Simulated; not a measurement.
# What wPBEh and CCSD cost for SiN2H4Br2

SiN2H4Br2 has 9 atoms, and is taken here with a charge of −1 and with spin multiplicity 2. A run at the CCSD/6-31G* level (118 basis functions) needed 1.8 min, on 4 threads of an Arm Neoverse V1. Every run below took under five minutes.

Neighbour distances: Si–Br 2.23 Å, Si–N 1.69 Å, N–H 1.01 Å. Single points, run with an electronic-structure code. Hardware for each run: 4 threads of an Arm Neoverse V1.

| Method | Basis | Energy (hartree) | Correlation energy (hartree) | Wall time | Notes |
| --- | --- | --- | --- | --- | --- |
| wPBEh | aug-cc-pVDZ (181 functions) | −5548.98564 | – | 75 s | restricted open-shell; also forces |
| CCSD | 6-31G* (118 functions) | −5545.36957 | −0.96651 | 1.8 min | 25 frozen orbitals; unrestricted |

No ratio is drawn from the two times, since the runs differ in settings.

Another geometry was used too. Neighbour distances: Si–Br 2.24 Å, Si–N 1.70 Å, N–H 1.01 Å. Single point, computed with an electronic-structure code. Settings: def2-SVPD (178 functions); unrestricted; no search from other starts. PBE0 took 3.9 s on 2 threads of an AMD EPYC 9R45 (Zen 5). Result: energy −5548.23500 hartree.

The CCSD/6-31G* run was launched with `dft run in.yaml --threads 4 --pin off --events-out ev --progress --plain --max-ram 11315MiB`.

Each time is the wall time of a single run on a shared host, where other jobs can slow it. The program was a development build of December 2026, and later builds may differ in speed. Unless noted, its times include a search for a lower state from other starts. The results hold for the settings shown, and need not be converged.
